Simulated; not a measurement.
# What LDA and CCSD(T) cost for C3H6N2

C3H6N2 (SMILES CNC1=CN1) has 11 atoms, and is taken here as neutral and with spin multiplicity 1. A run at the CCSD(T)/def2-TZVPP level (239 basis functions) needed 94 s, on 4 threads of an Arm Neoverse V2.

Neighbour distances: C–N 1.32 to 1.59 Å, C–C 1.31 Å, N–H 1.01 to 1.02 Å, C–H 1.08 to 1.09 Å. Single points, computed with an electronic-structure code. Each one ran with 4 threads of an Arm Neoverse V2.

| Method | Basis | Energy (hartree) | Correlation energy (hartree) | HOMO–LUMO gap (eV) | Dipole (D) | Wall time | Notes |
| --- | --- | --- | --- | --- | --- | --- | --- |
| LDA | def2-TZVPP (239 functions) | −225.41347 | – | 3.60 | – | 0.91 s |  |
| revPBE-D4 | def2-TZVPP (239 functions) | −227.35703 | – | 3.68 | – | 1.4 s |  |
| B97M-V | def2-TZVPP (239 functions) | −227.37530 | – | 4.21 | – | 6.0 s |  |
| r²SCAN-D4 | def2-TZVPP (239 functions) | −227.25986 | – | 4.08 | 3.73 | 3.3 s | also forces |
| HSE06-D4 | def2-TZVPP (239 functions) | −227.11522 | – | 5.03 | – | 2.0 s |  |
| LC-ωPBE | def2-TZVPP (239 functions) | −227.23915 | – | 10.75 | – | 1.7 s |  |
| PBE0-D4 | def2-TZVPP (239 functions) | −227.12804 | – | 5.82 | – | 1.9 s |  |
| B2PLYP | def2-TZVPP (239 functions) | −227.19506 | – | – | – | 4.0 s | 5 frozen orbitals |
| MP2 | def2-QZVPP (465 functions) | −226.91357 | −0.96476 | – | – | 16 s | 5 frozen orbitals |
| RPA@PBE | def2-TZVPP (239 functions) | −227.33334 | −1.44615 | – | – | 3.5 s | 5 frozen orbitals |
| CCSD(T) | def2-TZVPP (239 functions) | −226.91358 | −0.97524 | – | – | 94 s | 5 frozen orbitals |

At the same numerical settings on the same kind of machine, B2PLYP/def2-TZVPP took about 2.8 times as long as revPBE-D4/def2-TZVPP, RPA@PBE/def2-TZVPP about 2.5 times and CCSD(T)/def2-TZVPP about 67 times. No ratio to revPBE-D4/def2-TZVPP is drawn for r²SCAN-D4/def2-TZVPP or MP2/def2-QZVPP, since the runs differ in settings.

The CCSD(T)/def2-TZVPP run was launched with `dft run in.yaml --threads 4 --pin off --events-out ev --progress --plain --max-ram 10444MiB`.

Times are wall-clock times, each measured once on a shared host, where other jobs can slow it. The times of the program are those of a development build of December 2026. Unless noted, its times include a search for a lower state from other starts. The results hold for the settings shown, and need not be converged.
